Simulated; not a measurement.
# Hg3Cd2O5 at 3 levels of theory: results, times and hardware

The system is a crystal of composition Hg3Cd2O5. A run at the r²SCAN level (10 atoms, 16×16×16 k mesh) needed 5.5 min, on 4 threads of an Arm Neoverse V2. Every run below took under ten minutes.

Cell: 10 atoms, space group I4/mmm, edges of 12.706 Å, angles of 164.6°, 164.6° and 21.8°, 14.41 Å³ per atom. Single points with forces, stress, bands on a path, DOS, Bader charges and populations, run with an electronic-structure code. Settings: a 16×16×16 k mesh; no spin polarisation. Each run used 4 threads of an Arm Neoverse V2.

| Method | Basis | Gap (eV) | Pressure (GPa) | Largest force (eV/Å) | Wall time |
| --- | --- | --- | --- | --- | --- |
| LDA | PAW, 420 eV | none | −10.9 | 0.056 | 2.9 min |
| PBE | PAW, 420 eV | none | 0.0 | 0.006 | 2.7 min |
| r²SCAN | PAW, 500 eV | none | −5.0 | 0.035 | 5.5 min |

No ratio to PBE is drawn for r²SCAN, since the runs differ in settings.

The r²SCAN run was launched with `dft run input.yaml --threads 4 --pin off --max-ram 8192MiB --backend cpu --events-out ev --progress --plain --runs-dir out`.

Times are wall-clock times, each measured once on a shared host, where other jobs can slow it. The program was a development build of December 2026, and later builds may differ in speed. The results hold for the settings shown, and need not be converged.
